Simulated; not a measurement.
# The cost of calculations on C3H4Si

C3H4Si has 8 atoms, and is taken here as neutral and with spin multiplicity 1. A run at the CCSD(T)/def2-TZVPP level (191 basis functions) needed 28 s, on 2 threads of an AMD EPYC 9B14.

Neighbour distances: Si–C 1.90 to 1.91 Å, C–C 1.32 Å, Si–H 1.48 Å, C–H 1.08 Å. Single points, run with an electronic-structure code. Each one ran with 2 threads of an AMD EPYC 9B14.

| Method | Basis | Energy (hartree) | Correlation energy (hartree) | HOMO–LUMO gap (eV) | Dipole (D) | Wall time | Notes |
| --- | --- | --- | --- | --- | --- | --- | --- |
| BLYP-D4 | def2-TZVPP (191 functions) | −406.08707 | – | 2.76 | – | 1.6 s |  |
| revPBE-D4 | def2-TZVPP (191 functions) | −406.05805 | – | 2.81 | – | 1.4 s |  |
| B97M-V | def2-TZVPP (191 functions) | −406.06172 | – | 3.25 | – | 4.8 s |  |
| r²SCAN-D4 | def2-TZVPP (191 functions) | −406.03188 | – | 3.16 | 0.93 | 2.9 s | also forces |
| HSE06-D4 | def2-TZVPP (191 functions) | −405.84860 | – | 4.01 | – | 1.9 s |  |
| PBE0-D4 | def2-TZVPP (191 functions) | −405.86215 | – | 4.78 | – | 1.8 s |  |
| r²SCANh-D4 | def2-TZVPP (191 functions) | −406.02283 | – | 3.90 | – | 2.9 s |  |
| PBE-QIDH | def2-TZVPP (191 functions) | −405.74805 | – | – | – | 3.6 s | 8 frozen orbitals |
| MP2 | def2-QZVPP (361 functions) | −405.40840 | −0.63456 | – | – | 11 s | 8 frozen orbitals |
| RPA@PBE | def2-TZVPP (191 functions) | −405.70185 | −0.98654 | – | – | 3.1 s | 8 frozen orbitals |
| CCSD(T) | def2-TZVPP (191 functions) | −405.41290 | −0.65341 | – | – | 28 s | 8 frozen orbitals |

With matching settings and hardware, PBE-QIDH/def2-TZVPP took about 2.3 times as long as BLYP-D4/def2-TZVPP, RPA@PBE/def2-TZVPP about 2.0 times and CCSD(T)/def2-TZVPP about 18 times. No ratio to BLYP-D4/def2-TZVPP is drawn for r²SCAN-D4/def2-TZVPP or MP2/def2-QZVPP, since the runs differ in settings.

The CCSD(T)/def2-TZVPP run was launched with `dft run in.yaml --threads 2 --pin off --events-out ev --progress --plain --max-ram 4352MiB`.

Times are wall-clock times, each measured once on a host shared with other jobs, which makes it rough. The times of the program are those of a development build of December 2026. Unless noted, its times include a search for a lower state from other starts. The results hold for the settings shown, and need not be converged.
